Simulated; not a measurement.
# What HF and r²SCAN cost for AlSiNH4Br

AlSiNH4Br has 8 atoms, and is taken here as neutral and with spin multiplicity 2. A run at the r²SCAN-D4/def2-SVP level (102 basis functions) needed 3.9 s, on 2 threads of an Arm Neoverse V1.

Neighbour distances include: Al–Br 2.26 Å, Al–Si 2.58 Å, Si–N 1.73 Å, Al–N 1.83 Å. Single points, run with an electronic-structure code. Settings: unrestricted. Hardware for each run: 2 threads of an Arm Neoverse V1.
- r²SCAN-D4 (def2-SVP, 102 functions; no search from other starts): 3.9 s; energy −3162.67335 hartree
- HF (STO-3G, 45 functions): 0.40 s; energy −3125.38096 hartree

No ratio is drawn from the two times, since the runs differ in settings.

The r²SCAN-D4/def2-SVP run was launched with `dft run input.yaml --threads 2 --pin off --max-ram 4350MiB --events-out events.jsonl --progress --plain --runs-dir runs`.

Each time is the wall time of a single run on a shared host, where other jobs can slow it. The program was a development build of December 2026, and later builds may differ in speed. Unless noted, its times include a search for a lower state from other starts. Results belong to these settings; their convergence is not shown here.
